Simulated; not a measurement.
Rb2B2Se7: results and run times by method

The system is a periodic cell of composition Rb2B2Se7. A run at the HSE06 level (22 atoms, 2×2×2 k mesh) took 5.4 min, on 6 threads of an AMD EPYC 9R45 (Zen 5). Every run below took under ten minutes.

Cell: 22 atoms, space group C2/c, edges of 8.847, 8.847 and 12.710 Å, angles of 119.3°, 119.3° and 49.2°, 28.88 Å³ per atom. Single points with forces, stress, DOS, Bader charges, populations and fields on a grid, run with an electronic-structure code. Settings: no spin polarisation. Each one ran with 6 threads of an AMD EPYC 9R45 (Zen 5).

Method  Basis                         k mesh  Gap (eV)  Pressure (GPa)  Largest force (eV/Å)  Wall time  Notes
r²SCAN  PAW (an earlier set), 500 eV  4×4×4   2.13      0.0             0.009                 95 s       also bands on a path
HSE06   PAW (an earlier set), 420 eV  2×2×2   2.82      −0.2            0.231                 5.4 min    also bands on a path
PBE0    PAW (an earlier set), 420 eV  2×2×2   3.53      −0.2            0.238                 2.3 min

No ratio to r²SCAN is drawn for HSE06 or PBE0, since the runs differ in settings.

Starting cell: 22 atoms, space group C2/c, edges of 8.691, 8.691 and 12.414 Å, angles of 118.2°, 118.2° and 49.8°, 27.76 Å³ per atom. Relaxation of cell and atoms, run with an electronic-structure code. Settings: plane waves to 500 eV with PAW (an earlier set); a 4×4×2 k mesh; no spin polarisation. r²SCAN took 88 s on 6 threads of an AMD EPYC 9R45 (Zen 5). Result: relaxed volume 28.88 Å³/atom, gap 2.13 eV.

The HSE06 run was launched with:
    dft run input.yaml --threads 6 --pin off --max-ram 14336MiB --backend cpu --events-out ev --progress --plain --runs-dir out

Times are wall-clock times, each measured once on a shared host, where other jobs can slow it. The times of the program are those of a development build of December 2026. Gaps are read on the k mesh, which can miss the band edges. Results belong to these settings; their convergence is not shown here.
